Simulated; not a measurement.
# C2H7ClOSi at 8 levels of theory: results, times and hardware

C2H7ClOSi (SMILES OC[SiH2]CCl) has 12 atoms, and is taken here as neutral and with spin multiplicity 1. A run at the CCSD(T)/def2-TZVPP level (275 basis functions) needed 4.1 min, on 4 threads of an Arm Neoverse V1. Every run below took under five minutes.

Neighbour distances include: C–Cl 1.79 Å, Si–C 1.89 Å, C–O 1.42 Å, Si–H 1.48 to 1.49 Å. Single points, run with an electronic-structure code. Each run used 4 threads of an Arm Neoverse V1.

| Method | Basis | Energy (hartree) | Correlation energy (hartree) | HOMO–LUMO gap (eV) | Dipole (D) | Wall time | Notes |
| --- | --- | --- | --- | --- | --- | --- | --- |
| PBE-D4 | def2-TZVPP (275 functions) | −904.89701 | – | 4.91 | 2.39 | 3.1 s | also forces |
| r²SCAN-D4 | def2-TZVPP (275 functions) | −905.27650 | – | 5.53 | 2.51 | 6.0 s | also forces |
| B3LYP-D4 | def2-TZVPP (275 functions) | −905.47718 | – | 6.99 | 2.57 | 6.5 s | also forces |
| PBE0-D4 | def2-TZVPP (275 functions) | −904.97539 | – | 7.47 | – | 4.0 s |  |
| ωB97X-V | def2-TZVPP (275 functions) | −905.25932 | – | 12.04 | – | 9.5 s |  |
| B2PLYP | def2-TZVPP (275 functions) | −905.04117 | – | – | – | 7.0 s | 13 frozen orbitals |
| MP2 | def2-QZVPP (521 functions) | −904.18656 | −0.97601 | – | – | 30 s | 13 frozen orbitals |
| CCSD(T) | def2-TZVPP (275 functions) | −904.18061 | −0.99921 | – | – | 4.1 min | 13 frozen orbitals |

On like hardware and at like settings, r²SCAN-D4/def2-TZVPP took about 1.9 times as long as PBE-D4/def2-TZVPP, and B3LYP-D4/def2-TZVPP about 2.1 times. No ratio to PBE-D4/def2-TZVPP is drawn for the other higher levels, since the runs differ in settings.

The CCSD(T)/def2-TZVPP run was launched with `dft run in.yaml --threads 4 --pin off --events-out ev --progress --plain --max-ram 10444MiB`.

Times are wall-clock times, each measured once on a host shared with other jobs, which makes it rough. The times of the program are those of a development build of December 2026. Unless noted, its times include a search for a lower state from other starts. Results belong to these settings; their convergence is not shown here.
